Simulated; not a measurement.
# Timings for C2H6InN: PBE, PBE0 and more

C2H6InN has 10 atoms, and is taken here with a charge of −1 and with spin multiplicity 2. A run at the PBE0-D4/def2-TZVPD level (221 basis functions) finished in 16 s, on 4 threads of an Arm Neoverse V2, building on an earlier run. Every run below took under a minute.

Neighbour distances: In–C 2.40 Å, C–N 1.17 to 1.41 Å, In–H 1.74 Å, C–H 1.10 Å. Single points, computed with an electronic-structure code. Settings: def2-TZVPD (221 functions); unrestricted; no search from other starts; core potential; started from an earlier run. Each one ran with 4 threads of an Arm Neoverse V2.

| Method | Energy (hartree) | Wall time |
| --- | --- | --- |
| PBE-D4 | −324.49650 | 14 s |
| r²SCAN-D4 | −324.65243 | 36 s |
| PBE0-D4 | −324.50195 | 16 s |

No ratio to PBE-D4 is drawn for r²SCAN-D4 or PBE0-D4, because of a start from an earlier run. The highest filled level lies above zero in at least one run, where the extra charge is then held only by the finite basis.

The PBE0-D4 run was launched with `dft run in.yaml --threads 4 --pin off --events-out ev --progress --plain --max-ram 3916MiB`.

Times are wall-clock times, each measured once on a shared host, where other jobs can slow it. The program was a development build of December 2026, and later builds may differ in speed. Results belong to these settings; their convergence is not shown here.
